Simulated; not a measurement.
How long does PBE0 take for CH2ClFGa?

CH2ClFGa (SMILES [CH2-][Ga]([F])[Cl]) has 6 atoms, and is taken here with a charge of −1 and with spin multiplicity 3, which need not be its ground state. A run at the PBE0/def2-TZVPD level (195 basis functions) finished in 12 s, on 2 threads of an Arm Neoverse V2.

Neighbour distances: Ga–Cl 2.27 Å, Ga–F 1.82 Å, Ga–C 1.84 Å, C–H 1.10 Å. Single point, run with an electronic-structure code. Settings: def2-TZVPD (195 functions); unrestricted. PBE0 took 12 s on 2 threads of an Arm Neoverse V2. Result: energy −2523.76860 hartree.

Another geometry was used too. Neighbour distances: Ga–Cl 2.22 Å, Ga–F 1.86 Å, Ga–C 1.97 Å, C–H 1.11 Å. Single point, computed with an electronic-structure code. Settings: def2-SVPD (124 functions); unrestricted; no search from other starts. r²SCAN-D4 took 5.1 s on 2 threads of an Arm Neoverse V2. Result: energy −2523.64969 hartree.

The highest filled level lies above zero in at least one run, where the extra charge is then held only by the finite basis.

The PBE0/def2-TZVPD run was launched with:
    dft run input.yaml --threads 2 --pin off --max-ram 4350MiB --events-out events.jsonl --progress --plain --runs-dir runs

Times are wall-clock times, each measured once on a host shared with other jobs, which makes it rough. The program was a development build of December 2026, and later builds may differ in speed. Unless noted, its times include a search for a lower state from other starts. The results hold for the settings shown, and need not be converged.
